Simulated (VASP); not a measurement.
# The cost of calculations on La2Co2Si

The system is a periodic cell of composition La2Co2Si. A run at the r²SCAN level (5 atoms, 5×5×3 k mesh) finished in 88 min in VASP, with 1 MPI rank on an Intel Xeon Platinum 8259CL (Cascade Lake).

Cell: 5 atoms, space group P1, edges of 3.797, 4.193 and 6.806 Å, angles of 90.3°, 105.3° and 90.1°, 20.90 Å³ per atom. Single points with forces, stress and populations, computed with VASP 6.6.1. Settings: plane waves to 520 eV with PAW (Co, La, Si); spin-polarised.
- PBE (7×6×4 mesh): 13 min with 1 MPI rank on an Intel Xeon; no gap, pressure −0.3 GPa, largest force 0.302 eV/Å, net moment 1.24 μB
- r²SCAN (5×5×3 mesh): 88 min with 1 MPI rank on an Intel Xeon Platinum 8259CL (Cascade Lake); no gap, pressure 1.2 GPa, largest force 0.432 eV/Å, net moment 2.04 μB

No cost ratio is given, since the runs differ in hardware and settings. The time of r²SCAN includes a first step with PBE, which took 12 min.

Each step of the r²SCAN run was launched with `mpirun -np 1 vasp_std > vasp.out`.

Each time is the wall time of a single run on a host shared with other jobs, which makes it rough. The results hold for the settings shown, and need not be converged.
